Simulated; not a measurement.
# How long does CCSD(T) take for CH2F2Si?

CH2F2Si (SMILES F[CH][SiH-]F) has 6 atoms, and is taken here with a charge of −1 and with spin multiplicity 2. A run at the CCSD(T)/def2-SVPD level (106 basis functions) finished in 15 s, on 2 threads of an Intel Xeon 6975P-C (Granite Rapids). Every run below took under a minute.

Neighbour distances include: Si–F 1.73 Å, Si–C 1.89 Å, C–F 1.41 Å, Si–H 1.54 Å. Single points, run with an electronic-structure code. Settings: unrestricted. Each one ran with 2 threads of an Intel Xeon 6975P-C (Granite Rapids).

| Method | Basis | Energy (hartree) | Correlation energy (hartree) | Wall time | Notes |
| --- | --- | --- | --- | --- | --- |
| MP2 | def2-TZVPPD (199 functions) | −527.71780 | −0.77406 | 3.3 s | 8 frozen orbitals |
| CCSD(T) | def2-SVPD (106 functions) | −527.23028 | −0.67130 | 15 s | 8 frozen orbitals |

No cost ratio is given, since the runs differ in settings.

Another geometry was used too. Neighbour distances include: Si–F 1.70 Å, Si–C 1.83 Å, C–F 1.44 Å, Si–H 1.49 Å. Single point, run with an electronic-structure code. Settings: def2-SVPD (106 functions); unrestricted; no search from other starts. r²SCAN-D4 took 1.3 s on 2 threads of an Intel Xeon 6975P-C (Granite Rapids). Result: energy −528.09275 hartree.

The highest filled level lies above zero in at least one run, where the extra charge is then held only by the finite basis.

The CCSD(T)/def2-SVPD run was launched with `dft run input.yaml --threads 2 --pin off --max-ram 4350MiB --events-out events.jsonl --progress --plain --runs-dir runs`.

Each time is the wall time of a single run on a shared host, where other jobs can slow it. The times of the program are those of a development build of December 2026. Unless noted, its times include a search for a lower state from other starts. Results belong to these settings; their convergence is not shown here.
